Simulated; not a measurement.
# CuSiPH4 at 2 levels of theory: results, times and hardware

CuSiPH4 has 7 atoms, and is taken here as neutral and with spin multiplicity 1. A run at the r²SCAN-D4/def2-SVP level (87 basis functions) finished in 9.1 s, on 1 thread of an AMD EPYC (Zen 3).

Neighbour distances include: Cu–P 2.33 Å, Si–P 2.13 Å, Cu–H 1.52 Å, P–H 1.40 Å. Single points, run with an electronic-structure code. Each one ran with 1 thread of an AMD EPYC (Zen 3).
- r²SCAN-D4 (def2-SVP, 87 functions; no search from other starts): 9.1 s; energy −2273.20424 hartree
- HF (STO-3G, 40 functions): 14 s; energy −2245.02422 hartree

No cost ratio is given, since the runs differ in settings. A busy host probably lengthened the run of HF/STO-3G.

The r²SCAN-D4/def2-SVP run was launched with `dft run input.yaml --threads 1 --pin off --max-ram 2610MiB --events-out events.jsonl --progress --plain --runs-dir runs`.

Times are wall-clock times, each measured once on a shared host, where other jobs can slow it. The times of the program are those of a development build of December 2026. Unless noted, its times include a search for a lower state from other starts. Results belong to these settings; their convergence is not shown here.
